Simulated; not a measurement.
# C3H9Ti: results and run times by method

C3H9Ti has 13 atoms, and is taken here with a charge of +1 and with spin multiplicity 3, which need not be its ground state. A run at the PBE0-D4/def2-TZVP level (192 basis functions) needed 18 s, on 4 threads of an Arm Neoverse V1. Every run below took under a minute.

Neighbour distances: Ti–C 2.07 Å, C–H 1.11 to 1.12 Å. Single points, computed with an electronic-structure code. Settings: def2-TZVP (192 functions); unrestricted; no search from other starts. Each one ran with 4 threads of an Arm Neoverse V1.

| Method | Energy (hartree) | Wall time | Notes |
| --- | --- | --- | --- |
| PBE-D4 | −968.47754 | 5.5 s | started from an earlier run |
| BHLYP-D4 | −968.74672 | 16 s | started from an earlier run |
| PBE0-D4 | −968.50534 | 18 s |  |

No ratio to PBE-D4 is drawn for BHLYP-D4 or PBE0-D4, because of different settings or a start from an earlier run.

The PBE0-D4 run was launched with `dft run in.yaml --threads 4 --pin off --events-out ev --progress --plain --max-ram 4787MiB`.

Each time is the wall time of a single run on a host shared with other jobs, which makes it rough. The program was a development build of December 2026, and later builds may differ in speed. The results hold for the settings shown, and need not be converged.
